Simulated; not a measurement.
# What PBE and r²SCAN cost for GdOs3

The system is a crystal of composition GdOs3. A run at the r²SCAN level (4 atoms, 8×8×8 k mesh) finished in 47 s, on 2 threads of an Arm Neoverse V1. Every run below took under a minute.

Cell: 4 atoms, space group Pm-3m, edges of 4.065 Å, angles of 90°, 16.80 Å³ per atom. Single points with forces, stress and populations, run with an electronic-structure code. Settings: an 8×8×8 k mesh; spin-polarised. Each run used 2 threads of an Arm Neoverse V1.

| Method | Basis | Gap (eV) | Pressure (GPa) | Net moment (μB) | Wall time | Notes |
| --- | --- | --- | --- | --- | --- | --- |
| PBE | PAW, 420 eV | none | 0.0 | 5.93 | 12 s |  |
| r²SCAN | PAW, 500 eV | none | −2.7 | 5.78 | 47 s | also fields on a grid |

No cost ratio is given, since the runs differ in settings.

The r²SCAN run was launched with `dft run input.yaml --threads 2 --pin off --max-ram 2662MiB --backend cpu --events-out ev --progress --plain --runs-dir out`.

Each time is the wall time of a single run on a host shared with other jobs, which makes it rough. The program was a development build of December 2026, and later builds may differ in speed. With spin, its times can include a search for a lower state. Results belong to these settings; their convergence is not shown here.
